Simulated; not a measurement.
# C2H8BMgS at 2 levels of theory: results, times and hardware

C2H8BMgS has 13 atoms, and is taken here with a charge of +1 and with spin multiplicity 1. A run at the r²SCAN-D4/def2-SVP level (118 basis functions) finished in 2.6 s, on 2 threads of an Arm Neoverse V2.

Neighbour distances include: Mg–S 2.57 Å, C–S 1.85 Å, Mg–C 2.69 Å, Mg–B 2.38 Å. Single points, run with an electronic-structure code. Hardware for each run: 2 threads of an Arm Neoverse V2.
- r²SCAN-D4 (def2-SVP, 118 functions; no search from other starts): 2.6 s; energy −703.49434 hartree
- HF (STO-3G, 41 functions): 0.16 s; energy −694.01386 hartree

No ratio is drawn from the two times, since the runs differ in settings.

The r²SCAN-D4/def2-SVP run was launched with `dft run input.yaml --threads 2 --pin off --max-ram 4350MiB --events-out events.jsonl --progress --plain --runs-dir runs`.

Times are wall-clock times, each measured once on a host shared with other jobs, which makes it rough. The times of the program are those of a development build of December 2026. Unless noted, its times include a search for a lower state from other starts. Results belong to these settings; their convergence is not shown here.
